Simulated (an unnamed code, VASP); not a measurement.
# How long does r²SCAN take for CsCeS2?

The system is a crystal of composition CsCeS2. A run at the r²SCAN level (4 atoms, 5×5×5 k mesh) took 13 s in the unnamed code, on 1 thread of an Intel Xeon 6975P-C (Granite Rapids).

Cell: 4 atoms, space group R-3m, edges of 4.315, 4.315 and 8.128 Å, angles of 105.4°, 105.4° and 60°, 31.19 Å³ per atom. Single point with forces, stress and fields on a grid, computed with the unnamed code. Settings: plane waves to 500 eV with PAW; a 5×5×5 k mesh; no spin polarisation. r²SCAN took 13 s on 1 thread of an Intel Xeon 6975P-C (Granite Rapids). Result: no gap, pressure −0.5 GPa, largest force 0.818 eV/Å.

The forces show that the atoms are well away from equilibrium.

Another cell: 4 atoms, space group R-3m, edges of 4.147, 4.147 and 7.812 Å, angles of 105.4°, 105.4° and 60°, 27.69 Å³ per atom. Single point with forces, stress and fields on a grid, run with VASP 6.6.1. Settings: plane waves to 500 eV with PAW (Ce, Cs_sv, S); a 5×5×5 k mesh; no spin polarisation. PBE result: no gap, pressure 5.7 GPa, largest force 0.836 eV/Å.

The forces show that the atoms are well away from equilibrium.

The r²SCAN run was launched with `dft run input.yaml --threads 1 --pin off --max-ram 2560MiB --backend cpu --events-out ev --progress --plain --runs-dir out`.

Each time is the wall time of a single run on a host shared with other jobs, which makes it rough. The unnamed code was a development build of December 2026, and later builds may differ in speed. The results hold for the settings shown, and need not be converged.
